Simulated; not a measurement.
# LiNi2Ga: results and run times by method

The system is a crystal of composition LiNi2Ga. A relaxation of cell and atoms at the r²SCAN level (4 atoms, 14×14×14 k mesh) needed 1.7 min, on 1 thread of an Arm Neoverse V2. Every run below took under five minutes.

Starting cell: 4 atoms, space group Fm-3m, edges of 4.031 Å, angles of 60°, 11.58 Å³ per atom. Relaxations of cell and atoms, computed with an electronic-structure code. Settings: a 14×14×14 k mesh; no spin polarisation.

| Method | Basis | Relaxed volume (Å³/atom) | Gap (eV) | Wall time | Hardware |
| --- | --- | --- | --- | --- | --- |
| PBE | PAW, 420 eV | 11.57 | none | 13 s | 1 thread, Intel Xeon 6975P-C (Granite Rapids) |
| r²SCAN | PAW, 500 eV | 11.13 | none | 1.7 min | 1 thread, Arm Neoverse V2 |

No cost ratio is given, since the runs differ in hardware and settings.

The r²SCAN run was launched with `dft run input.yaml --threads 1 --pin off --max-ram 2560MiB --backend cpu --events-out ev --progress --plain --runs-dir out`.

Times are wall-clock times, each measured once on a shared host, where other jobs can slow it. The program was a development build of December 2026, and later builds may differ in speed. The results hold for the settings shown, and need not be converged.
